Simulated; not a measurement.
# TlCl2 at 4 levels of theory: results, times and hardware

TlCl2 has 3 atoms, and is taken here with a charge of −1 and with spin multiplicity 1. A run at the CCSD(T)/def2-TZVPD level (148 basis functions) finished in 6.0 s, on 4 threads of an Arm Neoverse V2, building on an earlier run.

Neighbour distances: Tl–Cl 2.47 Å. Single points, run with an electronic-structure code. Settings: def2-TZVPD (148 functions); core potential. Hardware for each run: 4 threads of an Arm Neoverse V2.

| Method | Energy (hartree) | Correlation energy (hartree) | HOMO–LUMO gap (eV) | Wall time | Notes |
| --- | --- | --- | --- | --- | --- |
| PBE-D4 | −1092.79153 | – | 2.89 | 1.0 s | no search from other starts; started from an earlier run |
| r²SCAN-D4 | −1093.14763 | – | 3.32 | 2.3 s | no search from other starts; started from an earlier run |
| PBE0-D4 | −1092.82473 | – | 4.38 | 1.2 s |  |
| CCSD(T) | −1091.48758 | −0.79528 | – | 6.0 s | 14 frozen orbitals; no search from other starts; started from an earlier run |

No ratio to PBE-D4 is drawn for r²SCAN-D4, PBE0-D4 or CCSD(T), because of different settings or a start from an earlier run.

The CCSD(T) run was launched with `dft run in.yaml --threads 4 --pin off --events-out ev --progress --plain --max-ram 3916MiB`.

Each time is the wall time of a single run on a host shared with other jobs, which makes it rough. The times of the program are those of a development build of December 2026. Unless noted, its times include a search for a lower state from other starts. The results hold for the settings shown, and need not be converged.
